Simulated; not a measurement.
# RuCo14: results and run times by method

The system is a slab of composition RuCo14. A run at the r²SCAN level (15 atoms, 9×9×1 k mesh) finished in 3.8 min, on 4 threads of an AMD EPYC 7R43 (Zen 3). Every run below took under ten minutes.

Starting cell: 15 atoms, edges of 4.322, 4.322 and 20.054 Å, angles of 90°, 90° and 120°. Relaxation of the atoms, run with an electronic-structure code. Further output: populations and fields on a grid. Settings: plane waves to 420 eV with PAW (an earlier set); a 9×9×1 k mesh; spin-polarised. PBE took 5.4 min on 4 threads of an Arm Neoverse V2. Result: no gap, net moment 24.25 μB.

Another structure of this composition: 15 atoms, edges of 4.289, 4.289 and 19.993 Å, angles of 90°, 90° and 120°. Single point with forces, populations and fields on a grid, computed with an electronic-structure code. Settings: plane waves to 500 eV with PAW (an earlier set); a 9×9×1 k mesh; spin-polarised. r²SCAN took 3.8 min on 4 threads of an AMD EPYC 7R43 (Zen 3). Result: no gap, largest force 0.052 eV/Å, net moment 27.01 μB.

The r²SCAN run was launched with `dft run input.yaml --threads 4 --pin off --max-ram 11264MiB --backend cpu --events-out ev --progress --plain --runs-dir out`.

Times are wall-clock times, each measured once on a host shared with other jobs, which makes it rough. The program was a development build of December 2026, and later builds may differ in speed. With spin, its times can include a search for a lower state. Some runs may not have reached the lowest state. Results belong to these settings; their convergence is not shown here.
